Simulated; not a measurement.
# GeNH4O: results and run times by method

GeNH4O (SMILES [NH3+][Ge][OH]) has 7 atoms, and is taken here with a charge of +1 and with spin multiplicity 3, which need not be its ground state. A run at the PBE0/def2-TZVPD level (167 basis functions) needed 16 s, on 1 thread of an Intel Xeon at 2.5 GHz (Skylake/Cascade Lake). Every run below took under a minute.

Neighbour distances: Ge–O 1.75 Å, Ge–N 2.12 Å, O–H 0.97 Å, N–H 1.03 Å. Single point, run with an electronic-structure code. Settings: def2-TZVPD (167 functions); unrestricted. PBE0 took 16 s on 1 thread of an Intel Xeon at 2.5 GHz (Skylake/Cascade Lake). Result: energy −2208.71319 hartree.

Another geometry was used too. Neighbour distances: Ge–O 1.66 Å, Ge–N 2.29 Å, O–H 0.96 Å, N–H 1.02 Å. Single point, run with an electronic-structure code. Settings: def2-SVP (80 functions); unrestricted; no search from other starts. r²SCAN-D4 took 6.3 s on 1 thread of an Intel Xeon at 2.5 GHz (Skylake/Cascade Lake). Result: energy −2208.59891 hartree.

The PBE0/def2-TZVPD run was launched with `dft run input.yaml --threads 1 --pin off --max-ram 2610MiB --events-out events.jsonl --progress --plain --runs-dir runs`.

Each time is the wall time of a single run on a host shared with other jobs, which makes it rough. The program was a development build of December 2026, and later builds may differ in speed. Unless noted, its times include a search for a lower state from other starts. Results belong to these settings; their convergence is not shown here.
